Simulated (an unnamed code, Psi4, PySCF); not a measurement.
# How long does CCSDT(Q) take for CF2O?

CF2O has 4 atoms, and is taken here as neutral and with spin multiplicity 1. A run at the CCSDT(Q)/cc-pVTZ level (120 basis functions) took 45 s in the unnamed code, on one NVIDIA H100 GPU and 5 threads of an AMD EPYC 7R13 (Zen 3).

Neighbour distances: C–F 1.33 Å, C–O 1.19 Å. Single points, computed with the unnamed code.

| Method | Basis | Energy (hartree) | Correlation energy (hartree) | HOMO–LUMO gap (eV) | Wall time | Hardware | Notes |
| --- | --- | --- | --- | --- | --- | --- | --- |
| PBE | cc-pVQZ (220 functions) | −312.86942 | – | 6.60 | 2.9 s | 1 × NVIDIA H100 + 5 threads, AMD EPYC 7R13 (Zen 3) |  |
| revPBE | cc-pVQZ (220 functions) | −313.07498 | – | – | 1.9 s | 1 × NVIDIA H100 + 5 threads, AMD EPYC 7R13 (Zen 3) |  |
| r²SCAN | cc-pVQZ (220 functions) | −313.03390 | – | – | 1.8 s | 1 × NVIDIA H100 + 5 threads, AMD EPYC 7R13 (Zen 3) |  |
| HF | cc-pVQZ (220 functions) | −311.75777 | – | – | 3.4 s | 1 thread, AMD EPYC 7R13 (Zen 3) | unrestricted |
| B3LYP | cc-pVQZ (220 functions) | −313.16794 | – | – | 2.0 s | 1 × NVIDIA H100 + 5 threads, AMD EPYC 7R13 (Zen 3) |  |
| PBE0 | cc-pVQZ (220 functions) | −312.85746 | – | 9.72 | 1.9 s | 1 × NVIDIA H100 + 5 threads, AMD EPYC 7R13 (Zen 3) |  |
| ωB97M-V | cc-pVQZ (220 functions) | −313.09500 | – | 14.69 | 3.0 s | 1 × NVIDIA H100 + 5 threads, AMD EPYC 7R13 (Zen 3) |  |
| B2PLYP | cc-pVQZ (220 functions) | −313.01129 | – | – | 2.1 s | 1 × NVIDIA H100 + 5 threads, AMD EPYC 7R13 (Zen 3) | 4 frozen orbitals |
| RPA@PBE | cc-pVQZ (220 functions) | −313.14094 | −1.43934 | – | 2.3 s | 1 × NVIDIA H100 + 5 threads, AMD EPYC 7R13 (Zen 3) | 4 frozen orbitals |
| CCSD(T) | cc-pVQZ (220 functions) | −312.73937 | −0.98160 | – | 2.0 s | 1 × NVIDIA H100 + 5 threads, AMD EPYC 7R13 (Zen 3) | 4 frozen orbitals |
| BCCD(T) | cc-pVQZ (220 functions) | −312.73982 | −0.98204 | – | 2.1 s | 1 × NVIDIA H100 + 5 threads, AMD EPYC 7R13 (Zen 3) | 4 frozen orbitals |
| CCSDT(Q) | cc-pVTZ (120 functions) | −312.64350 | −0.91045 | – | 45 s | 1 × NVIDIA H100 + 5 threads, AMD EPYC 7R13 (Zen 3) | 4 frozen orbitals |
| CCSDTQ | 6-31G (36 functions) | −311.94923 | −0.47150 | – | 23 s | 1 × NVIDIA H100 + 5 threads, AMD EPYC 7R13 (Zen 3) | 4 frozen orbitals |
| full CI | STO-3G (20 functions) | −307.48471 | – | – | 2.7 s | 1 thread, AMD EPYC 7R13 (Zen 3) | 4 frozen orbitals |

No ratio to PBE/cc-pVQZ is drawn for the higher levels, because of different hardware or settings or a GPU on a shared host.

Another geometry was used too. Neighbour distances: C–F 1.32 Å, C–O 1.16 Å. Single points, run with PySCF 2.14.0.

| Method | Basis | Energy (hartree) | Correlation energy (hartree) | HOMO–LUMO gap (eV) | Dipole (D) | Hardware | Notes |
| --- | --- | --- | --- | --- | --- | --- | --- |
| PBE | aug-cc-pVDZ (92 functions) | −312.76124 | – | 6.92 | 0.96 | 1 thread, Arm Neoverse V2 |  |
| r²SCAN | aug-cc-pVDZ (92 functions) | −312.92498 | – | 7.67 | 0.99 | 1 thread, Arm Neoverse V2 |  |
| B3LYP | aug-cc-pVDZ (92 functions) | −313.05841 | – | 9.39 | 0.95 | 1 thread, Arm Neoverse V2 |  |
| B2PLYP | aug-cc-pVDZ (92 functions) | −312.83656 | – | – | – | 1 thread, Arm Neoverse V2 | 4 frozen orbitals |
| G₀W₀@HF | def2-TZVPP (124 functions) | – | – | 17.11 | – | 1 thread, Arm Neoverse V1 | sfX2C; density fitting |
| CCSD(T) | aug-cc-pVDZ (92 functions) | −312.40212 | −0.74728 | – | – | 1 thread, Arm Neoverse V2 | 4 frozen orbitals |

The GW gap is that between quasiparticle levels.

Neighbour distances at the start: C–F 1.31 Å, C–O 1.17 Å. Geometry optimisations, run with the unnamed code.

| Method | Basis | Energy (hartree) | Correlation energy (hartree) | Dipole (D) | Wall time | Hardware | Notes |
| --- | --- | --- | --- | --- | --- | --- | --- |
| PBE-D4 | def2-TZVPP (124 functions) | −312.86072 | – | 1.02 | 6.7 s | 2 threads, Intel Xeon at 2.7 GHz |  |
| r²SCAN-D4 | def2-TZVPP (124 functions) | −313.02513 | – | 1.11 | 9.2 s | 2 threads, Intel Xeon at 2.7 GHz |  |
| B3LYP-D4 | def2-TZVPP (124 functions) | −313.16090 | – | 1.05 | 7.9 s | 2 threads, Intel Xeon at 2.7 GHz |  |
| B2PLYP | def2-TZVPP (124 functions) | −312.97987 | – | – | 25 s | 2 threads, Intel Xeon at 2.7 GHz | 4 frozen orbitals |
| MP2 | def2-TZVPP (124 functions) | −312.62545 | −0.87240 | – | 16 s | 2 threads, Intel Xeon at 2.7 GHz | 4 frozen orbitals |
| CCSD(T) | cc-pV(T+d)Z | −312.64237 | −0.90584 | – | 3.1 min | 4 threads, Intel Xeon at 2.7 GHz | 4 frozen orbitals |

No ratio to PBE-D4/def2-TZVPP is drawn for the higher levels, because of different hardware or settings or possibly different numbers of steps.

The geometry is the same as at the start just above. Single points, run with Psi4 1.11. Settings: aug-cc-pVDZ (92 functions).

| Method | Energy (hartree) | Correlation energy (hartree) | HOMO–LUMO gap (eV) | Dipole (D) | Hardware | Notes |
| --- | --- | --- | --- | --- | --- | --- |
| SVWN5 | −310.93594 | – | 6.67 | 1.10 | 1 thread, Intel Xeon at 2.5 GHz (Skylake/Cascade Lake) | also forces |
| TPSS | −313.09156 | – | 7.02 | 1.08 | 1 thread, Intel Xeon at 2.5 GHz (Skylake/Cascade Lake) | also forces |
| HF | −311.65512 | – | 16.94 | 1.19 | 1 thread, Intel Xeon Platinum 8259CL (Cascade Lake) |  |
| ωB97X | −312.98995 | – | 14.79 | 1.11 | 1 thread, Intel Xeon at 2.5 GHz (Skylake/Cascade Lake) | also forces |
| DSD-PBEP86 | −312.56171 | – | – | – | 1 thread, Intel Xeon Platinum 8259CL (Cascade Lake) | 4 frozen orbitals; density fitting for correlation |
| MP2 | −312.37656 | −0.72145 | – | – | 1 thread, Intel Xeon Platinum 8259CL (Cascade Lake) | 4 frozen orbitals |
| MP3 | −312.36986 | −0.71475 | – | – | 1 thread, Intel Xeon Platinum 8259CL (Cascade Lake) | 4 frozen orbitals |
| CCSD(T) | −312.40240 | −0.74729 | – | – | 1 thread, Intel Xeon at 2.5 GHz (Skylake/Cascade Lake) | 4 frozen orbitals |

MP2 gives 97 % of the correlation energy of CCSD(T).

The CCSDT(Q)/cc-pVTZ run was launched with `dft run in.yaml --threads 5 --pin off --events-out ev --progress --plain --max-ram 130560MiB --backend cuda --devices 0, --max-vram 75GiB`.

Times are wall-clock times, each measured once on a shared host, where other jobs can slow it. The unnamed code was a development build of December 2026, and later builds may differ in speed. Unless noted, its times include a search for a lower state from other starts. Results belong to these settings; their convergence is not shown here.
